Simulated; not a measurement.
# The cost of calculations on C3H5FSn

C3H5FSn (SMILES [CH3][SnH]1[CH]=[C]1F) has 10 atoms, and is taken here as neutral and with spin multiplicity 1. A run at the CCSD(T)/def2-TZVPP level (244 basis functions) needed 3.7 min, on 4 threads of an Arm Neoverse V2. Every run below took under five minutes.

Neighbour distances include: Sn–C 2.09 to 2.13 Å, C–F 1.33 Å, C–C 1.32 Å, Sn–H 1.71 Å. Single points, run with an electronic-structure code. Settings: core potential. Each run used 4 threads of an Arm Neoverse V2.

| Method | Basis | Energy (hartree) | Correlation energy (hartree) | HOMO–LUMO gap (eV) | Dipole (D) | Wall time | Notes |
| --- | --- | --- | --- | --- | --- | --- | --- |
| LDA | def2-TZVPP (244 functions) | −429.38398 | – | 4.47 | – | 1.1 s |  |
| BLYP-D4 | def2-TZVPP (244 functions) | −431.34953 | – | 4.44 | – | 2.2 s |  |
| B97M-V | def2-TZVPP (244 functions) | −431.42064 | – | 4.85 | – | 8.5 s |  |
| r²SCAN-D4 | def2-TZVPP (244 functions) | −431.41927 | – | 4.94 | 2.58 | 4.5 s | also forces |
| CAM-B3LYP-D4 | def2-TZVPP (244 functions) | −431.34383 | – | 8.50 | – | 3.4 s |  |
| HSE06-D4 | def2-TZVPP (244 functions) | −431.20826 | – | 5.58 | – | 3.1 s |  |
| PBE0-D4 | def2-TZVPP (244 functions) | −431.22108 | – | 6.34 | – | 3.2 s |  |
| PBE-QIDH | def2-TZVPP (244 functions) | −430.98556 | – | – | – | 5.5 s | 8 frozen orbitals |
| MP2 | def2-QZVPP (460 functions) | −430.61605 | −1.33625 | – | – | 19 s | 8 frozen orbitals |
| RPA@PBE | def2-TZVPP (244 functions) | −430.84346 | −1.64178 | – | – | 6.0 s | 8 frozen orbitals |
| CCSD(T) | def2-TZVPP (244 functions) | −430.39949 | −1.13110 | – | – | 3.7 min | 8 frozen orbitals |

On like hardware and at like settings, PBE-QIDH/def2-TZVPP took about 5.0 times as long as LDA/def2-TZVPP, RPA@PBE/def2-TZVPP about 5.5 times and CCSD(T)/def2-TZVPP about 200 times. No ratio to LDA/def2-TZVPP is drawn for r²SCAN-D4/def2-TZVPP or MP2/def2-QZVPP, since the runs differ in settings.

The CCSD(T)/def2-TZVPP run was launched with `dft run in.yaml --threads 4 --pin off --events-out ev --progress --plain --max-ram 10444MiB`.

Each time is the wall time of a single run on a host shared with other jobs, which makes it rough. The program was a development build of December 2026, and later builds may differ in speed. Unless noted, its times include a search for a lower state from other starts. Results belong to these settings; their convergence is not shown here.
